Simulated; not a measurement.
The cost of calculations on C2H3SSbSe

C2H3SSbSe has 8 atoms, and is taken here with a charge of −1 and with spin multiplicity 2. A run at the RPA@HF/STO-3G level (67 basis functions) finished in 1.6 s, on 4 threads of an Arm Neoverse V2.

Neighbour distances include: Sb–S 2.44 Å, C–Sb 2.17 Å, C–Se 1.74 Å, C–S 1.84 Å. Single point, run with an electronic-structure code. Settings: STO-3G (67 functions); unrestricted. RPA@HF (34 frozen orbitals) took 1.6 s on 4 threads of an Arm Neoverse V2. Result: energy −9094.71513 hartree, correlation energy −0.20313 hartree.

Another geometry was used too. Neighbour distances include: Sb–S 2.75 Å, C–Sb 2.05 Å, C–Se 1.59 Å, C–S 2.05 Å. The geometry need not be a minimum. Single point with forces, run with an electronic-structure code. Settings: STO-3G (67 functions); unrestricted. B3LYP5 took 2.8 s on 4 threads of an Arm Neoverse V2. Result: energy −9098.40857 hartree.

The RPA@HF run was launched with:
    dft run in.yaml --threads 4 --pin off --events-out ev --progress --plain --max-ram 10444MiB

Each time is the wall time of a single run on a shared host, where other jobs can slow it. The program was a development build of December 2026, and later builds may differ in speed. Unless noted, its times include a search for a lower state from other starts. Results belong to these settings; their convergence is not shown here.
